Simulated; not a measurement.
Timings for C6H10O2: LDA, CCSD(T) and more

C6H10O2 (SMILES CC=CC(=O)OCC) has 18 atoms, and is taken here as neutral and with spin multiplicity 1. A run at the CCSD(T)/def2-TZVPP level (388 basis functions) needed 18 s, on one NVIDIA H100 GPU and 2 threads of an AMD EPYC 7R13 (Zen 3). Every run below took under a minute.

Neighbour distances: C–O 1.21 to 1.43 Å, C–C 1.33 to 1.51 Å, C–H 1.08 to 1.09 Å. Single points, run with an electronic-structure code. Each run used one NVIDIA H100 GPU and 2 threads of an AMD EPYC 7R13 (Zen 3).

Method     Basis                       Energy (hartree)  Correlation energy (hartree)  HOMO–LUMO gap (eV)  Dipole (D)  Wall time  Notes
LDA        def2-TZVPP (388 functions)  −381.99456        –                             4.10                –           4.0 s
BLYP-D4    def2-TZVPP (388 functions)  −385.14806        –                             4.16                –           6.0 s
B97M-V     def2-TZVPP (388 functions)  −385.22320        –                             4.84                –           8.0 s
r²SCAN-D4  def2-TZVPP (388 functions)  −385.04571        –                             4.60                2.72        4.8 s      also forces
HSE06-D4   def2-TZVPP (388 functions)  −384.79971        –                             5.95                –           6.0 s
PBE0-D4    def2-TZVPP (388 functions)  −384.82126        –                             6.73                –           5.5 s
ωB97X-V    def2-TZVPP (388 functions)  −385.14103        –                             11.26               –           6.0 s
B2PLYP     def2-TZVPP (388 functions)  −384.94405        –                             –                   –           6.5 s      8 frozen orbitals
MP2        def2-QZVPP (756 functions)  −384.48460        −1.55530                      –                   –           11 s       8 frozen orbitals
RPA@PBE    def2-TZVPP (388 functions)  −385.16525        −2.34205                      –                   –           11 s       8 frozen orbitals
CCSD(T)    def2-TZVPP (388 functions)  −384.48222        −1.57022                      –                   –           18 s       8 frozen orbitals

No ratio to LDA/def2-TZVPP is drawn for the higher levels, because of different settings or a GPU on a shared host.

The CCSD(T)/def2-TZVPP run was launched with:
    dft run in.yaml --threads 2 --pin off --events-out ev --progress --plain --max-ram 32768MiB --backend cuda --devices 0, --max-vram 18GiB

Times are wall-clock times, each measured once on a host shared with other jobs, which makes it rough. Other jobs may have used the GPU too. The times of the program are those of a development build of December 2026. Unless noted, its times include a search for a lower state from other starts. Results belong to these settings; their convergence is not shown here.
